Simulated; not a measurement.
# C4H8F3P at 3 levels of theory: results, times and hardware

C4H8F3P (SMILES CCP(C)C(F)(F)F) has 16 atoms, and is taken here as neutral and with spin multiplicity 1. A run at the CCSD(T)/def2-SVP level (156 basis functions) needed 56 s, on 4 threads of an Arm Neoverse V1. Every run below took under a minute.

Neighbour distances: C–P 1.86 to 1.90 Å, C–F 1.35 Å, C–C 1.53 Å, C–H 1.10 Å. Single points, run with an electronic-structure code. Each one ran with 4 threads of an Arm Neoverse V1.

| Method | Basis | Energy (hartree) | Correlation energy (hartree) | Wall time | Notes |
| --- | --- | --- | --- | --- | --- |
| MP2 | def2-TZVPP (371 functions) | −796.97966 | −1.58397 | 11 s | 12 frozen orbitals |
| CCSD(T) | def2-SVP (156 functions) | −796.05999 | −1.33368 | 56 s | 12 frozen orbitals |

No ratio is drawn from the two times, since the runs differ in settings.

Another geometry was used too. Neighbour distances: C–P 1.84 to 1.89 Å, C–F 1.34 to 1.35 Å, C–C 1.52 Å, C–H 1.09 Å. Single point, computed with an electronic-structure code. Settings: def2-SVP (156 functions); no search from other starts. r²SCAN-D4 took 2.2 s on 4 threads of an Arm Neoverse V1. Result: energy −797.43568 hartree.

The CCSD(T)/def2-SVP run was launched with `dft run input.yaml --threads 4 --pin off --max-ram 7830MiB --events-out events.jsonl --progress --plain --runs-dir runs`.

Each time is the wall time of a single run on a shared host, where other jobs can slow it. The times of the program are those of a development build of December 2026. Unless noted, its times include a search for a lower state from other starts. The results hold for the settings shown, and need not be converged.
